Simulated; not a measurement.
# The cost of calculations on C5H12Be

C5H12Be (SMILES [BeH][CH2]CC(C)C) has 18 atoms, and is taken here as neutral and with spin multiplicity 1. A run at the CCSD(T)/def2-SVP level (139 basis functions) finished in 49 s, on 2 threads of an Arm Neoverse V1.

Neighbour distances: C–C 1.52 to 1.53 Å, Be–C 1.69 Å, C–H 1.10 to 1.11 Å, Be–H 1.34 Å. Single points, computed with an electronic-structure code. Hardware for each run: 2 threads of an Arm Neoverse V1.
- MP2 (def2-TZVPP, 342 functions; 5 frozen orbitals): 16 s; energy −211.98274 hartree, correlation energy −0.96282 hartree
- CCSD(T) (def2-SVP, 139 functions; 5 frozen orbitals): 49 s; energy −211.65861 hartree, correlation energy −0.86582 hartree

No cost ratio is given, since the runs differ in settings.

Another geometry was used too. Neighbour distances: C–C 1.52 to 1.54 Å, Be–C 1.74 Å, C–H 1.09 to 1.10 Å, Be–H 1.30 Å. Single point, computed with an electronic-structure code. Settings: def2-SVP (139 functions); no search from other starts. r²SCAN-D4 took 3.9 s on 2 threads of an Arm Neoverse V1. Result: energy −212.16445 hartree.

The CCSD(T)/def2-SVP run was launched with `dft run input.yaml --threads 2 --pin off --max-ram 4350MiB --events-out events.jsonl --progress --plain --runs-dir runs`.

Times are wall-clock times, each measured once on a host shared with other jobs, which makes it rough. The times of the program are those of a development build of December 2026. Unless noted, its times include a search for a lower state from other starts. The results hold for the settings shown, and need not be converged.
